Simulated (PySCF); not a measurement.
# The cost of calculations on C8H12BF

C8H12BF (SMILES C=CC=CB1CCC(F)C1) has 22 atoms, and is taken here as neutral and with spin multiplicity 1. A run at the PBE0/def2-SVP level (200 basis functions) needed 16 s in PySCF, on 1 thread of an Arm Neoverse V1. Every run below took under a minute.

Neighbour distances: C–F 1.39 Å, C–C 1.33 to 1.54 Å, B–C 1.54 to 1.59 Å, C–H 1.08 to 1.10 Å. Single point, computed with PySCF 2.14.0 (with in-house routines). Settings: def2-SVP (200 functions); density fitting. PBE0 took 16 s on 1 thread of an Arm Neoverse V1. Result: energy −435.91561 hartree, HOMO–LUMO gap 5.16 eV, dipole 2.54 D.

The geometry is the same as above. NMR calculation, computed with PySCF 2.14.0 (with in-house routines). Settings: 6-31G* (164 functions); density fitting. KT2 took 41 s on 1 thread of an Arm Neoverse V1. Result: mean C shielding 108.9 ppm, mean H shielding 28.39 ppm, HOMO–LUMO gap 3.36 eV.

Times are wall-clock times, each measured once on a host shared with other jobs, which makes it rough. Results belong to these settings; their convergence is not shown here.
